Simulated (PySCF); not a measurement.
# Timings for C5H7FSe2: PBE0 and B3LYP

C5H7FSe2 (SMILES CC#CC(F)[Se][Se]C) has 15 atoms, and is taken here as neutral and with spin multiplicity 1. A TDDFT calculation at the B3LYP/def2-SVPD level (261 basis functions) needed 79 s in PySCF, on 1 thread of an Intel Xeon Platinum 8375C (Ice Lake).

Neighbour distances include: Se–Se 2.31 Å, C–Se 1.95 to 1.98 Å, C–F 1.37 Å, C–C 1.21 to 1.45 Å. TDDFT calculation with polarisability, computed with PySCF 2.14.0 (with in-house routines). Settings: def2-SVPD (261 functions); density fitting; continuum solvent, chloroform. B3LYP (6 singlets) took 79 s on 1 thread of an Intel Xeon Platinum 8375C (Ice Lake). Result: lowest singlet excitation 3.77 eV, HOMO–LUMO gap 4.84 eV.

The geometry is the same as above. NMR calculation with field gradients, computed with PySCF 2.14.0 (with in-house routines). Settings: pcSseg-1 (219 functions); density fitting; continuum solvent, chloroform. PBE0 took 70 s on 1 thread of an Intel Xeon Platinum 8375C (Ice Lake). Result: mean C shielding 123.0 ppm, mean H shielding 28.38 ppm, HOMO–LUMO gap 5.40 eV.

Each time is the wall time of a single run on a host shared with other jobs, which makes it rough. The results hold for the settings shown, and need not be converged.
